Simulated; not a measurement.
# C2H11Ge2N: results and run times by method

C2H11Ge2N (SMILES [NH2][GeH2][CH2][CH2][GeH3]) has 16 atoms, and is taken here as neutral and with spin multiplicity 1. A run at the CCSD(T)/def2-SVP level (161 basis functions) needed 69 s, on 4 threads of an Arm Neoverse V1.

Neighbour distances include: Ge–N 1.86 Å, Ge–C 1.98 Å, C–C 1.54 Å, Ge–H 1.55 to 1.56 Å. Single points, computed with an electronic-structure code. Each run used 4 threads of an Arm Neoverse V1.

| Method | Basis | Energy (hartree) | Correlation energy (hartree) | Wall time | Notes |
| --- | --- | --- | --- | --- | --- |
| MP2 | def2-TZVPP (343 functions) | −4288.47926 | −1.10167 | 13 s | 21 frozen orbitals |
| CCSD(T) | def2-SVP (161 functions) | −4287.70940 | −1.01634 | 69 s | 21 frozen orbitals |

No ratio is drawn from the two times, since the runs differ in settings.

Another geometry was used too. Neighbour distances include: Ge–N 1.82 Å, Ge–C 1.97 to 1.98 Å, C–C 1.52 Å, Ge–H 1.50 to 1.52 Å. Single point, run with an electronic-structure code. Settings: def2-SVP (161 functions); no search from other starts. r²SCAN-D4 took 2.9 s on 4 threads of an Arm Neoverse V1. Result: energy −4290.86466 hartree.

The CCSD(T)/def2-SVP run was launched with `dft run input.yaml --threads 4 --pin off --max-ram 7830MiB --events-out events.jsonl --progress --plain --runs-dir runs`.

Each time is the wall time of a single run on a shared host, where other jobs can slow it. The times of the program are those of a development build of December 2026. Unless noted, its times include a search for a lower state from other starts. Results belong to these settings; their convergence is not shown here.
